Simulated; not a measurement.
# Timings for C2H7GeNO: PBE, CCSD(T) and more

C2H7GeNO (SMILES C[C](=N)[GeH2][OH]) has 12 atoms, and is taken here as neutral and with spin multiplicity 1. A run at the CCSD(T)/def2-TZVPP level (270 basis functions) took 6.6 min, on 4 threads of an Arm Neoverse V1.

Neighbour distances include: Ge–O 1.79 Å, Ge–C 1.98 Å, C–N 1.26 Å, C–C 1.49 Å. Single points, computed with an electronic-structure code. Each run used 4 threads of an Arm Neoverse V1.

| Method | Basis | Energy (hartree) | Correlation energy (hartree) | HOMO–LUMO gap (eV) | Dipole (D) | Wall time | Notes |
| --- | --- | --- | --- | --- | --- | --- | --- |
| PBE-D4 | def2-TZVPP (270 functions) | −2286.93053 | – | 4.16 | 2.58 | 3.0 s | also forces |
| r²SCAN-D4 | def2-TZVPP (270 functions) | −2287.36958 | – | 4.61 | 2.70 | 6.5 s | also forces |
| PBE0-D4 | def2-TZVPP (270 functions) | −2286.99467 | – | 6.59 | – | 4.0 s |  |
| ωB97M-V | def2-TZVPP (270 functions) | −2287.28871 | – | 10.92 | 2.91 | 14 s | also forces |
| ωB97X-V | def2-TZVPP (270 functions) | −2287.23640 | – | 11.22 | – | 9.5 s |  |
| B2PLYP | def2-TZVPP (270 functions) | −2286.95973 | – | – | – | 7.5 s | 13 frozen orbitals |
| MP2 | def2-QZVPP (527 functions) | −2285.98932 | −1.35827 | – | – | 37 s | 13 frozen orbitals |
| CCSD(T) | def2-TZVPP (270 functions) | −2285.69160 | −1.11243 | – | – | 6.6 min | 13 frozen orbitals |

On like hardware and at like settings, r²SCAN-D4/def2-TZVPP took about 2.2 times as long as PBE-D4/def2-TZVPP, and ωB97M-V/def2-TZVPP about 4.7 times. No ratio to PBE-D4/def2-TZVPP is drawn for the other higher levels, since the runs differ in settings.

The CCSD(T)/def2-TZVPP run was launched with `dft run in.yaml --threads 4 --pin off --events-out ev --progress --plain --max-ram 10444MiB`.

Times are wall-clock times, each measured once on a shared host, where other jobs can slow it. The program was a development build of December 2026, and later builds may differ in speed. Unless noted, its times include a search for a lower state from other starts. The results hold for the settings shown, and need not be converged.
